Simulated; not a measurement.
GeSi2H4Se: results and run times by method

GeSi2H4Se (SMILES [SiH3][Ge]1=[SiH][Se]1) has 8 atoms, and is taken here as neutral and with spin multiplicity 1. A run at the r²SCAN-D4/def2-SVP level (120 basis functions) took 2.4 s, on 2 threads of an Arm Neoverse V2.

Neighbour distances: Ge–Se 2.35 Å, Si–Se 2.40 Å, Ge–Si 2.47 to 2.57 Å, Si–H 1.46 to 1.51 Å. Single points, computed with an electronic-structure code. Each run used 2 threads of an Arm Neoverse V2.

Method     Basis                     Energy (hartree)  Wall time  Notes
r²SCAN-D4  def2-SVP (120 functions)  −5059.13537       2.4 s      no search from other starts
HF         STO-3G (58 functions)     −4998.81787       0.40 s

No ratio is drawn from the two times, since the runs differ in settings.

The r²SCAN-D4/def2-SVP run was launched with:
    dft run input.yaml --threads 2 --pin off --max-ram 4350MiB --events-out events.jsonl --progress --plain --runs-dir runs

Each time is the wall time of a single run on a host shared with other jobs, which makes it rough. The program was a development build of December 2026, and later builds may differ in speed. Unless noted, its times include a search for a lower state from other starts. Results belong to these settings; their convergence is not shown here.
